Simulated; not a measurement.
# Timings for Ga48AsN47: PBE, HSE06 and more

The system is a supercell of composition Ga48AsN47. A run at the HSE06 level (96 atoms, 1×1×1 shifted k mesh) took 32 s, on one NVIDIA H100 GPU and 4 threads of an AMD EPYC 7R13 (Zen 3), building on an earlier run.

Cell: 96 atoms, edges of 11.150, 11.150 and 10.487 Å, angles of 90°, 90° and 120°, 11.76 Å³ per atom. Single points with forces, computed with an electronic-structure code. Settings: no spin polarisation. Each one ran with one NVIDIA H100 GPU and 4 threads of an AMD EPYC 7R13 (Zen 3).

| Method | Basis | k mesh | Gap (eV) | Largest force (eV/Å) | Wall time | Notes |
| --- | --- | --- | --- | --- | --- | --- |
| PBE | PAW (an earlier set), 420 eV | 2×2×2 shifted | 2.34 | 0.032 | 13 s | started from an earlier run; also populations and analysis of states |
| r²SCAN | PAW (an earlier set), 500 eV | 1×1×1 shifted | 3.28 | 0.086 | 4.2 s |  |
| HSE06 | PAW (an earlier set), 420 eV | 1×1×1 shifted | 4.02 | 0.075 | 32 s | started from an earlier run; also populations and analysis of states |

No ratio to PBE is drawn for r²SCAN or HSE06, since the runs differ in settings.

Times are wall-clock times, each measured once on a host shared with other jobs, which makes it rough. Other jobs may have used the GPU too. The program was a development build of December 2026, and later builds may differ in speed. Gaps lie between the cell's highest filled and lowest empty level on the k mesh. The results hold for the settings shown, and need not be converged.
